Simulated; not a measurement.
How long does PBE0 take for Ga2S3?

Ga2S3 has 5 atoms, and is taken here with a charge of −1 and with spin multiplicity 2. A run at the PBE0-D4/def2-TZVPD level (246 basis functions) finished in 20 s, on 4 threads of an Intel Xeon Platinum 8375C (Ice Lake). Every run below took under a minute.

Neighbour distances: Ga–S 2.02 to 2.21 Å. Single points, computed with an electronic-structure code. Settings: def2-TZVPD (246 functions); unrestricted; no search from other starts. Hardware for each run: 4 threads of an Intel Xeon Platinum 8375C (Ice Lake).

Method     Energy (hartree)  Wall time  Notes
PBE-D4     −5043.44007       6.0 s      started from an earlier run
r²SCAN-D4  −5044.41648       16 s       started from an earlier run
PBE0-D4    −5043.59668       20 s

No ratio to PBE-D4 is drawn for r²SCAN-D4 or PBE0-D4, because of different settings or a start from an earlier run. The highest filled level lies above zero in at least one run, where the extra charge is then held only by the finite basis.

The PBE0-D4 run was launched with:
    dft run in.yaml --threads 4 --pin off --events-out ev --progress --plain --max-ram 8704MiB

Times are wall-clock times, each measured once on a host shared with other jobs, which makes it rough. The program was a development build of December 2026, and later builds may differ in speed. The results hold for the settings shown, and need not be converged.
